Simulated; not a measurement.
# How long does CCSD(T) take for CH2BIn?

CH2BIn (SMILES C=[B][In]) has 5 atoms, and is taken here as neutral and with spin multiplicity 1. A run at the CCSD(T)/def2-TZVPP level (140 basis functions) took 14 s, on 1 thread of an Intel Xeon 6975P-C (Granite Rapids).

Neighbour distances: In–B 2.43 Å, B–C 1.41 Å, C–H 1.11 Å. Single points, computed with an electronic-structure code. Settings: core potential. Each run used 1 thread of an Intel Xeon 6975P-C (Granite Rapids).

| Method | Basis | Energy (hartree) | Correlation energy (hartree) | HOMO–LUMO gap (eV) | Dipole (D) | Wall time | Notes |
| --- | --- | --- | --- | --- | --- | --- | --- |
| PBE0 | def2-TZVPD (148 functions) | −254.15282 | – | 3.50 | 1.64 | 2.7 s | also forces |
| CCSD(T) | def2-TZVPP (140 functions) | −253.43415 | −0.55219 | – | – | 14 s | 6 frozen orbitals |

No cost ratio is given, since the runs differ in settings.

Another geometry was used too. Neighbour distances: In–B 2.45 Å, B–C 1.40 Å, C–H 1.09 Å. Single point, computed with an electronic-structure code. Settings: def2-SVP (64 functions); no search from other starts; core potential. r²SCAN-D4 took 0.80 s on 1 thread of an Intel Xeon 6975P-C (Granite Rapids). Result: energy −254.18654 hartree, HOMO–LUMO gap 2.19 eV.

The CCSD(T)/def2-TZVPP run was launched with `dft run input.yaml --threads 1 --pin off --max-ram 2610MiB --events-out events.jsonl --progress --plain --runs-dir runs`.

Each time is the wall time of a single run on a host shared with other jobs, which makes it rough. The times of the program are those of a development build of December 2026. Unless noted, its times include a search for a lower state from other starts. The results hold for the settings shown, and need not be converged.
